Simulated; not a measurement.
# How long does r²SCAN take for Li2Ge4N?

The system is a crystal of composition Li2Ge4N. A run at the r²SCAN level (7 atoms, 8×8×4 k mesh) finished in 30 s, on 1 thread of an Arm Neoverse V2.

Cell: 7 atoms, space group P4/mmm, edges of 3.930, 3.930 and 7.285 Å, angles of 90°, 16.07 Å³ per atom. Single points with forces and stress, computed with an electronic-structure code. Settings: no spin polarisation. Hardware for each run: 1 thread of an Arm Neoverse V2.
- PBE (plane waves to 420 eV with PAW; 6×6×4 mesh): 8.9 s; no gap, pressure 0.0 GPa, largest force 0.092 eV/Å
- r²SCAN (plane waves to 500 eV with PAW; 8×8×4 mesh): 30 s; no gap, pressure −2.4 GPa, largest force 0.390 eV/Å

No ratio is drawn from the two times, since the runs differ in settings.

The r²SCAN run was launched with `dft run input.yaml --threads 1 --pin off --max-ram 2560MiB --backend cpu --events-out ev --progress --plain --runs-dir out`.

Each time is the wall time of a single run on a shared host, where other jobs can slow it. The times of the program are those of a development build of December 2026. The results hold for the settings shown, and need not be converged.
